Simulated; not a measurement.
# C2H2ClNS at 11 levels of theory: results, times and hardware

C2H2ClNS (SMILES N=C(Cl)C=S) has 7 atoms, and is taken here as neutral and with spin multiplicity 1. A run at the CCSD(T)/def2-TZVPP level (205 basis functions) took 1.7 min, on 2 threads of an Arm Neoverse V1.

Neighbour distances include: C–Cl 1.74 Å, C–S 1.60 Å, C–N 1.25 Å, C–C 1.49 Å. Single points, computed with an electronic-structure code. Each one ran with 2 threads of an Arm Neoverse V1.

| Method | Basis | Energy (hartree) | Correlation energy (hartree) | HOMO–LUMO gap (eV) | Dipole (D) | Wall time | Notes |
| --- | --- | --- | --- | --- | --- | --- | --- |
| LDA | def2-TZVPP (205 functions) | −986.59723 | – | 1.63 | – | 1.6 s |  |
| revPBE-D4 | def2-TZVPP (205 functions) | −990.42939 | – | 1.73 | – | 2.5 s |  |
| B97M-V | def2-TZVPP (205 functions) | −990.36677 | – | 2.14 | – | 11 s |  |
| r²SCAN-D4 | def2-TZVPP (205 functions) | −990.46319 | – | 1.98 | 1.58 | 6.0 s | also forces |
| HSE06-D4 | def2-TZVPP (205 functions) | −990.13092 | – | 3.05 | – | 4.0 s |  |
| PBE0-D4 | def2-TZVPP (205 functions) | −990.15293 | – | 3.83 | – | 3.9 s |  |
| ωB97X-V | def2-TZVPP (205 functions) | −990.41954 | – | 8.41 | – | 10 s |  |
| PBE-QIDH | def2-TZVPP (205 functions) | −989.95202 | – | – | – | 8.0 s | 13 frozen orbitals |
| MP2 | def2-QZVPP (371 functions) | −989.37363 | −0.94057 | – | – | 26 s | 13 frozen orbitals |
| RPA@PBE | def2-TZVPP (205 functions) | −989.73954 | −1.39483 | – | – | 7.5 s | 13 frozen orbitals |
| CCSD(T) | def2-TZVPP (205 functions) | −989.35933 | −0.95557 | – | – | 1.7 min | 13 frozen orbitals |

On like hardware and at like settings, PBE-QIDH/def2-TZVPP took about 5.2 times as long as LDA/def2-TZVPP, RPA@PBE/def2-TZVPP about 4.8 times and CCSD(T)/def2-TZVPP about 65 times. No ratio to LDA/def2-TZVPP is drawn for r²SCAN-D4/def2-TZVPP or MP2/def2-QZVPP, since the runs differ in settings.

The CCSD(T)/def2-TZVPP run was launched with `dft run in.yaml --threads 2 --pin off --events-out ev --progress --plain --max-ram 4352MiB`.

Times are wall-clock times, each measured once on a shared host, where other jobs can slow it. The program was a development build of December 2026, and later builds may differ in speed. Unless noted, its times include a search for a lower state from other starts. Results belong to these settings; their convergence is not shown here.
